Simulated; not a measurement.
CH3ClF2Si2: results and run times by method

CH3ClF2Si2 (SMILES C=[Si](Cl)[SiH](F)F) has 9 atoms, and is taken here as neutral and with spin multiplicity 1. A run at the r²SCAN-D4/def2-SVP level (111 basis functions) needed 1.8 s, on 2 threads of an Intel Xeon Platinum 8488C (Sapphire Rapids). Every run below took under ten seconds.

Neighbour distances include: Si–Cl 2.03 Å, Si–Si 2.28 Å, Si–F 1.60 Å, Si–C 1.76 Å. Single points, computed with an electronic-structure code. Each one ran with 2 threads of an Intel Xeon Platinum 8488C (Sapphire Rapids).

Method     Basis                     Energy (hartree)  HOMO–LUMO gap (eV)  Wall time  Notes
r²SCAN-D4  def2-SVP (111 functions)  −1278.19171       3.24                1.8 s      no search from other starts
HF         STO-3G (45 functions)     −1261.01854       –                   0.30 s

No cost ratio is given, since the runs differ in settings.

The r²SCAN-D4/def2-SVP run was launched with:
    dft run input.yaml --threads 2 --pin off --max-ram 4350MiB --events-out events.jsonl --progress --plain --runs-dir runs

Each time is the wall time of a single run on a shared host, where other jobs can slow it. The times of the program are those of a development build of December 2026. Unless noted, its times include a search for a lower state from other starts. Results belong to these settings; their convergence is not shown here.
